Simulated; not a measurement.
# The cost of calculations on Zn35AlO36

The system is a supercell of composition Zn35AlO36 with a charge of −1 per cell. A run at the HSE06 level (72 atoms, 1×1×1 k mesh) needed 2.5 min, on 8 threads of an Arm Neoverse V2, building on an earlier run. Every run below took under five minutes.

Cell: 72 atoms, edges of 9.840, 9.840 and 10.588 Å, angles of 90°, 90° and 120°, 12.33 Å³ per atom. Single points with forces, computed with an electronic-structure code. Settings: no spin polarisation. Hardware for each run: 8 threads of an Arm Neoverse V2.

| Method | Basis | k mesh | Gap (eV) | Largest force (eV/Å) | Wall time | Notes |
| --- | --- | --- | --- | --- | --- | --- |
| PBE | PAW (an earlier set), 420 eV | 2×2×2 shifted | 0.72 | 0.076 | 66 s | started from an earlier run; also populations and analysis of states |
| r²SCAN | PAW (an earlier set), 500 eV | 2×2×2 shifted | 0.74 | 0.071 | 84 s |  |
| HSE06 | PAW (an earlier set), 420 eV | 1×1×1 | 2.82 | 0.126 | 2.5 min | started from an earlier run; also populations and analysis of states |

No ratio to PBE is drawn for r²SCAN or HSE06, since the runs differ in settings. At one k point in this cell, the results of HSE06 may be off.

The HSE06 run was launched with `dft run input.yaml --threads 8 --pin off --max-ram 19783MiB --backend cpu --events-out ev --progress --plain --runs-dir out`.

Times are wall-clock times, each measured once on a shared host, where other jobs can slow it. The times of the program are those of a development build of December 2026. Gaps lie between the cell's highest filled and lowest empty level on the k mesh. The 1×1×1 mesh is coarse, and a denser one would cost more. The results hold for the settings shown, and need not be converged.
